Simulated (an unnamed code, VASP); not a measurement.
# Li2TiS2O at 2 levels of theory: results, times and hardware

The system is a periodic cell of composition Li2TiS2O. A run at the r²SCAN level (24 atoms, 4×2×4 k mesh) finished in 79 s in the unnamed code, on 1 thread of an Intel Xeon 6975P-C (Granite Rapids).

Cell: 24 atoms, space group P2_1/c, edges of 6.468, 12.628 and 5.550 Å, angles of 90°, 114.3° and 90°, 17.22 Å³ per atom. Single points with forces, stress, populations and field gradients, computed with the unnamed code. Settings: a 4×2×4 k mesh; no spin polarisation. Each run used 1 thread of an Intel Xeon 6975P-C (Granite Rapids).

| Method | Basis | Gap (eV) | Pressure (GPa) | Largest force (eV/Å) | Wall time | Notes |
| --- | --- | --- | --- | --- | --- | --- |
| PBE | PAW, 420 eV | 2.30 | −0.4 | 0.242 | 40 s | also fields on a grid |
| r²SCAN | PAW, 500 eV | 2.59 | −1.5 | 0.341 | 79 s |  |

The cell is the same as above. Single point with forces, stress and field gradients, run with VASP 6.6.1. Settings: plane waves to 720 eV with PAW (Li_sv, O, S, Ti_sv); a 4×2×4 k mesh; no spin polarisation. r²SCAN result: gap 2.60 eV, pressure −1.6 GPa, largest force 0.227 eV/Å.

The r²SCAN (unnamed code) run was launched with `dft run input.yaml --threads 1 --pin off --max-ram 2560MiB --backend cpu --events-out ev --progress --plain --runs-dir out`.

Each time is the wall time of a single run on a host shared with other jobs, which makes it rough. The unnamed code was a development build of December 2026, and later builds may differ in speed. Gaps are read on the k mesh, which can miss the band edges. The results hold for the settings shown, and need not be converged.
